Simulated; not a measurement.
# What PBEsol and HSE06 cost for Pb32Te31

The system is a supercell of composition Pb32Te31 with a charge of +1 per cell. A run at the HSE06 level (63 atoms, 1×1×1 shifted k mesh) needed 2.2 min, on one NVIDIA H100 GPU and 11 threads of an AMD EPYC 7R13 (Zen 3). Every run below took under five minutes.

Cell: 63 atoms, edges of 12.880 Å, angles of 90°, 33.92 Å³ per atom. Single point with forces, populations, fields on a grid and analysis of states, computed with an electronic-structure code. Settings: plane waves to 420 eV with PAW; a 1×1×1 shifted k mesh; spin-polarised; symmetry off. HSE06 took 2.2 min on one NVIDIA H100 GPU and 11 threads of an AMD EPYC 7R13 (Zen 3). Result: largest force 0.058 eV/Å.

At one k point in this cell, the results of HSE06 may be off.

Starting cell: 63 atoms, edges of 12.880 Å, angles of 90°, 33.92 Å³ per atom. Its atoms' positions may differ from those above. Relaxation of the atoms, computed with an electronic-structure code. Further output: populations. Settings: plane waves to 420 eV with PAW; a 1×1×1 shifted k mesh; spin-polarised; symmetry off. PBEsol took 11 s on one NVIDIA H100 GPU and 11 threads of an AMD EPYC 7R13 (Zen 3). Result: gap 0.20 eV, net moment 1.00 μB.

The HSE06 run was launched with `dft run in.yaml --threads 11 --pin off --max-ram 102600MiB --runs-dir r --events-out ev --progress --plain --backend cuda --devices 0, --max-vram 75GiB`.

Times are wall-clock times, each measured once on a shared host, where other jobs can slow it. Other jobs may have used the GPU too. The times of the program are those of a development build of December 2026. With spin, its times can include a search for a lower state. Gaps lie between the cell's highest filled and lowest empty level on the k mesh. The results hold for the settings shown, and need not be converged.
